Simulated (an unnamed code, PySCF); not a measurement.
# C4H5N: results and run times by method

C4H5N (SMILES N#CC1CC1) has 10 atoms, and is taken here as neutral and with spin multiplicity 1. A run at the CCSD(T)/def2-TZVPP level (225 basis functions) needed 63 s in the unnamed code, on 4 threads of an Arm Neoverse V2.

Neighbour distances: C–N 1.15 Å, C–C 1.43 to 1.51 Å, C–H 1.08 Å. Single points, run with the unnamed code.

| Method | Basis | Energy (hartree) | Correlation energy (hartree) | HOMO–LUMO gap (eV) | Dipole (D) | Wall time | Hardware | Notes |
| --- | --- | --- | --- | --- | --- | --- | --- | --- |
| LDA | def2-TZVPP (225 functions) | −208.32201 | – | 6.73 | – | 0.70 s | 4 threads, Arm Neoverse V2 |  |
| BLYP-D4 | def2-TZVPP (225 functions) | −210.14859 | – | 6.69 | – | 1.1 s | 4 threads, Arm Neoverse V2 |  |
| B97M-V | def2-TZVPP (225 functions) | −210.21613 | – | 7.31 | – | 5.5 s | 4 threads, Arm Neoverse V2 |  |
| r²SCAN-D4 | def2-TZVPP (225 functions) | −210.09287 | – | 7.36 | 4.42 | 2.8 s | 4 threads, Arm Neoverse V2 | also forces |
| BHLYP-D4 | def2-TZVPP (225 functions) | −210.09385 | – | 11.03 | – | 1.6 s | 4 threads, Arm Neoverse V2 |  |
| HSE06-D4 | def2-TZVPP (225 functions) | −209.95668 | – | 8.24 | – | 1.6 s | 4 threads, Arm Neoverse V2 |  |
| PBE0-D4 | def2-TZVPP (225 functions) | −209.96913 | – | 9.03 | – | 1.5 s | 4 threads, Arm Neoverse V2 |  |
| B2PLYP | def2-TZVPP (225 functions) | −210.03776 | – | – | – | 3.0 s | 4 threads, Arm Neoverse V2 | 5 frozen orbitals |
| MP2 | def2-QZVPP (435 functions) | −209.76697 | −0.88675 | – | – | 19 s | 4 threads, Arm Neoverse V2 | 5 frozen orbitals |
| RPA@PBE | def2-TZVPP (225 functions) | −210.15602 | −1.32855 | – | – | 3.0 s | 4 threads, Arm Neoverse V2 | 5 frozen orbitals |
| CCSD(T) | cc-pV(T+d)Z (220 functions) | −209.76461 | −0.90004 | – | – | 8.5 s | 1 × NVIDIA H100 + 2 threads, AMD EPYC 7R13 (Zen 3) | 5 frozen orbitals |
| CCSD(T) | def2-TZVPP (225 functions) | −209.76968 | −0.89825 | – | – | 63 s | 4 threads, Arm Neoverse V2 | 5 frozen orbitals |

At the same numerical settings on the same kind of machine, B2PLYP/def2-TZVPP took about 2.7 times as long as BLYP-D4/def2-TZVPP, RPA@PBE/def2-TZVPP about 2.7 times and CCSD(T)/def2-TZVPP about 57 times. No ratio to BLYP-D4/def2-TZVPP is drawn for r²SCAN-D4/def2-TZVPP, MP2/def2-QZVPP or CCSD(T)/cc-pV(T+d)Z, since the runs differ in hardware or settings. A busy host probably lengthened the run of CCSD(T)/cc-pV(T+d)Z.

Another geometry was used too. Neighbour distances: C–N 1.14 Å, C–C 1.42 to 1.51 Å, C–H 1.08 Å. Single points, run with PySCF 2.14.0. Settings: def2-SVP (95 functions). Each one ran with 1 thread of an Intel Xeon at 2.7 GHz.

| Method | Energy (hartree) | Correlation energy (hartree) | HOMO–LUMO gap (eV) | Dipole (D) | Notes |
| --- | --- | --- | --- | --- | --- |
| PBE | −209.70986 | – | 7.00 | 4.00 |  |
| r²SCAN | −209.85046 | – | 7.60 | 4.18 |  |
| B3LYP | −209.98087 | – | 8.80 | 4.05 |  |
| B2PLYP | −209.75404 | – | – | – | 5 frozen orbitals |
| CCSD(T) | −209.38456 | −0.74822 | – | – | 5 frozen orbitals |

Neighbour distances at the start: C–N 1.17 Å, C–C 1.44 to 1.53 Å, C–H 1.10 Å. Geometry optimisations, computed with the unnamed code. Each one ran with 4 threads of an Intel Xeon at 2.5 GHz (Skylake/Cascade Lake).

| Method | Basis | Energy (hartree) | Dipole (D) | Wall time |
| --- | --- | --- | --- | --- |
| LDA | def2-SVP (95 functions) | −208.08580 | 4.10 | 7.4 s |
| r²SCAN-D4 | def2-TZVPP (225 functions) | −210.09298 | 4.44 | 50 s |
| B3LYP-D4 | def2-TZVPP (225 functions) | −210.23266 | 4.37 | 47 s |

No ratio to LDA/def2-SVP is drawn for r²SCAN-D4/def2-TZVPP or B3LYP-D4/def2-TZVPP, since the runs differ in settings.

The CCSD(T)/def2-TZVPP run was launched with `dft run in.yaml --threads 4 --pin off --events-out ev --progress --plain --max-ram 10444MiB`.

Times are wall-clock times, each measured once on a shared host, where other jobs can slow it. Other jobs may have used the GPU too. The unnamed code was a development build of December 2026, and later builds may differ in speed. Unless noted, its times include a search for a lower state from other starts. Results belong to these settings; their convergence is not shown here.
